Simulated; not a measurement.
# What PBE and MP2 cost for B6P4Cl6

B6P4Cl6 has 16 atoms, and is taken here as neutral and with spin multiplicity 1. A run at the MP2/def2-SVP level (264 basis functions) needed 22 s, on 4 threads of an Arm Neoverse V1, building on an earlier run. Every run below took under five minutes.

Neighbour distances: B–Cl 1.76 to 1.77 Å, B–P 1.93 to 1.97 Å. Single points, run with an electronic-structure code. Settings: no search from other starts. Each run used 4 threads of an Arm Neoverse V1.

| Method | Basis | Energy (hartree) | Correlation energy (hartree) | HOMO–LUMO gap (eV) | Dipole (D) | Wall time | Notes |
| --- | --- | --- | --- | --- | --- | --- | --- |
| PBE-D4 | def2-SVP (264 functions) | −4272.69880 | – | 1.60 | – | 11 s | started from an earlier run |
| r²SCAN-D4 | def2-SVP (264 functions) | −4274.28623 | – | 1.92 | – | 25 s | started from an earlier run |
| HF | 6-31G (184 functions) | −4267.75088 | – | 8.73 | – | 8.0 s |  |
| B3LYP-D4 | 6-31G (184 functions) | −4275.76361 | – | 2.96 | – | 13 s |  |
| PBE0-D4 | def2-SVP (264 functions) | −4273.05745 | – | 3.31 | 0.49 | 24 s | started from an earlier run; also forces |
| ωB97M-V | cc-pVDZ (264 functions) | −4275.82225 | – | – | 0.60 | 91 s | also forces |
| MP2 | def2-SVP (264 functions) | −4268.65512 | −1.77212 | – | – | 22 s | 56 frozen orbitals; started from an earlier run |

At the same numerical settings on the same kind of machine, B3LYP-D4/6-31G took about 1.6 times as long as HF/6-31G. No ratio to HF/6-31G is drawn for PBE0-D4/def2-SVP, ωB97M-V/cc-pVDZ or MP2/def2-SVP, since the runs differ in settings.

The MP2/def2-SVP run was launched with `dft run in.yaml --threads 4 --pin off --events-out ev --progress --plain --max-ram 6963MiB`.

Times are wall-clock times, each measured once on a shared host, where other jobs can slow it. The program was a development build of December 2026, and later builds may differ in speed. Results belong to these settings; their convergence is not shown here.
